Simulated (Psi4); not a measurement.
# BPH3F: results and run times by method

BPH3F has 6 atoms, and is taken here with a charge of −1 and with spin multiplicity 2. A run at the DSD-PBEP86/def2-SVPD level (91 basis functions) finished in 49 s in Psi4, on 1 thread of an Intel Xeon Platinum 8259CL (Cascade Lake). Every run below took under five minutes.

Neighbour distances: B–P 1.89 Å, B–F 1.32 Å, P–H 1.38 Å, B–H 1.17 Å. Single points, computed with Psi4 1.11. Settings: unrestricted.

| Method | Basis | Energy (hartree) | Wall time | Hardware | Notes |
| --- | --- | --- | --- | --- | --- |
| PBE | def2-SVPD (91 functions) | −467.36135 | 27 s | 1 thread, Intel Xeon Platinum 8488C (Sapphire Rapids) | also forces |
| SVWN5 | def2-SVPD (91 functions) | −465.46802 | 19 s | 1 thread, Intel Xeon Platinum 8488C (Sapphire Rapids) | also forces |
| r²SCAN | def2-SVPD (91 functions) | −467.57557 | 51 s | 1 thread, Intel Xeon Platinum 8488C (Sapphire Rapids) | also forces |
| HF | 3-21G (37 functions) | −464.14385 | 3.3 s | 1 thread, Intel Xeon Platinum 8259CL (Cascade Lake) |  |
| B3LYP | 6-31G* (55 functions) | −467.82906 | 16 s | 1 thread, Intel Xeon Platinum 8488C (Sapphire Rapids) | Cartesian functions |
| HSE06 | def2-SVPD (91 functions) | −467.42775 | 1.9 min | 1 thread, Intel Xeon Platinum 8259CL (Cascade Lake) | also forces |
| DSD-PBEP86 | def2-SVPD (91 functions) | −467.12462 | 49 s | 1 thread, Intel Xeon Platinum 8259CL (Cascade Lake) | 7 frozen orbitals; density fitting for correlation |

At the same numerical settings on the same kind of machine, r²SCAN/def2-SVPD took about 2.7 times as long as SVWN5/def2-SVPD. No ratio to SVWN5/def2-SVPD is drawn for B3LYP/6-31G*, HSE06/def2-SVPD or DSD-PBEP86/def2-SVPD, since the runs differ in hardware or settings. The highest filled level lies above zero in at least one run, where the extra charge is then held only by the finite basis.

The DSD-PBEP86/def2-SVPD run was launched with `python run.py`.

Times are wall-clock times, each measured once on a host shared with other jobs, which makes it rough. The results hold for the settings shown, and need not be converged.
